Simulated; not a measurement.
The cost of calculations on YZnAl

The system is a crystal of composition YZnAl. A relaxation of cell and atoms at the r²SCAN level (6 atoms, 12×12×6 k mesh) took 73 s, on 1 thread of an Intel Xeon 6975P-C (Granite Rapids). Every run below took under five minutes.

Starting cell: 6 atoms, space group P6_3/mmc, edges of 4.444, 4.444 and 7.238 Å, angles of 90°, 90° and 120°, 20.63 Å³ per atom. Relaxations of cell and atoms, run with an electronic-structure code. Settings: a 12×12×6 k mesh; no spin polarisation.

Method  Basis        Relaxed volume (Å³/atom)  Gap (eV)  Wall time  Hardware
PBE     PAW, 420 eV  20.88                     none      75 s       1 thread, Arm Neoverse V2
r²SCAN  PAW, 500 eV  20.70                     none      73 s       1 thread, Intel Xeon 6975P-C (Granite Rapids)

No ratio is drawn from the two times, since the runs differ in hardware and settings.

The r²SCAN run was launched with:
    dft run input.yaml --threads 1 --pin off --max-ram 2560MiB --backend cpu --events-out ev --progress --plain --runs-dir out

Each time is the wall time of a single run on a host shared with other jobs, which makes it rough. The program was a development build of December 2026, and later builds may differ in speed. Results belong to these settings; their convergence is not shown here.
